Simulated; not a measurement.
C4H6GeSi at 3 levels of theory: results, times and hardware

C4H6GeSi (SMILES C#C[SiH2][GeH2][C]#C) has 12 atoms, and is taken here as neutral and with spin multiplicity 1. A run at the CCSD(T)/def2-SVP level (136 basis functions) finished in 16 s, on 2 threads of an Intel Xeon 6975P-C (Granite Rapids). Every run below took under a minute.

Neighbour distances include: Ge–Si 2.38 Å, Ge–C 1.90 Å, Si–C 1.83 Å, C–C 1.22 Å. Single points, run with an electronic-structure code. Each run used 2 threads of an Intel Xeon 6975P-C (Granite Rapids).

Method   Basis                       Energy (hartree)  Correlation energy (hartree)  Wall time  Notes
MP2      def2-TZVPP (298 functions)  −2520.19824       −0.97925                      11 s       18 frozen orbitals
CCSD(T)  def2-SVP (136 functions)    −2519.58040       −0.90481                      16 s       18 frozen orbitals

No ratio is drawn from the two times, since the runs differ in settings.

Another geometry was used too. Neighbour distances include: Ge–Si 2.35 Å, Ge–C 1.90 Å, Si–C 1.85 Å, C–C 1.20 Å. Single point, computed with an electronic-structure code. Settings: def2-SVP (136 functions); no search from other starts. r²SCAN-D4 took 1.5 s on 2 threads of an Intel Xeon 6975P-C (Granite Rapids). Result: energy −2521.79374 hartree, HOMO–LUMO gap 5.74 eV.

The CCSD(T)/def2-SVP run was launched with:
    dft run input.yaml --threads 2 --pin off --max-ram 5220MiB --events-out events.jsonl --progress --plain --runs-dir runs

Each time is the wall time of a single run on a shared host, where other jobs can slow it. The times of the program are those of a development build of December 2026. Unless noted, its times include a search for a lower state from other starts. The results hold for the settings shown, and need not be converged.
